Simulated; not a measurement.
How long does CCSD(T) take for C5H9NOS?

C5H9NOS (SMILES CCC(=O)C=C(N)S) has 17 atoms, and is taken here as neutral and with spin multiplicity 1. A run at the CCSD(T)/def2-SVP level (161 basis functions) needed 51 s, on 2 threads of an Intel Xeon Gold 6455B (Sapphire Rapids). Every run below took under a minute.

Neighbour distances include: C–S 1.77 Å, C–O 1.25 Å, C–N 1.34 Å, C–C 1.39 to 1.52 Å. Single points, run with an electronic-structure code. Hardware for each run: 2 threads of an Intel Xeon Gold 6455B (Sapphire Rapids).

Method   Basis                       Energy (hartree)  Correlation energy (hartree)  Wall time  Notes
MP2      def2-TZVPP (385 functions)  −722.99824        −1.44552                      14 s       12 frozen orbitals
CCSD(T)  def2-SVP (161 functions)    −722.32066        −1.27401                      51 s       12 frozen orbitals

No cost ratio is given, since the runs differ in settings.

Another geometry was used too. Neighbour distances include: C–S 1.77 Å, C–O 1.23 Å, C–N 1.33 Å, C–C 1.37 to 1.52 Å. Single point, run with an electronic-structure code. Settings: def2-SVP (161 functions); no search from other starts. r²SCAN-D4 took 2.0 s on 2 threads of an Intel Xeon Gold 6455B (Sapphire Rapids). Result: energy −723.54806 hartree, HOMO–LUMO gap 3.99 eV.

The CCSD(T)/def2-SVP run was launched with:
    dft run input.yaml --threads 2 --pin off --max-ram 5220MiB --events-out events.jsonl --progress --plain --runs-dir runs

Times are wall-clock times, each measured once on a host shared with other jobs, which makes it rough. The program was a development build of December 2026, and later builds may differ in speed. Unless noted, its times include a search for a lower state from other starts. Results belong to these settings; their convergence is not shown here.
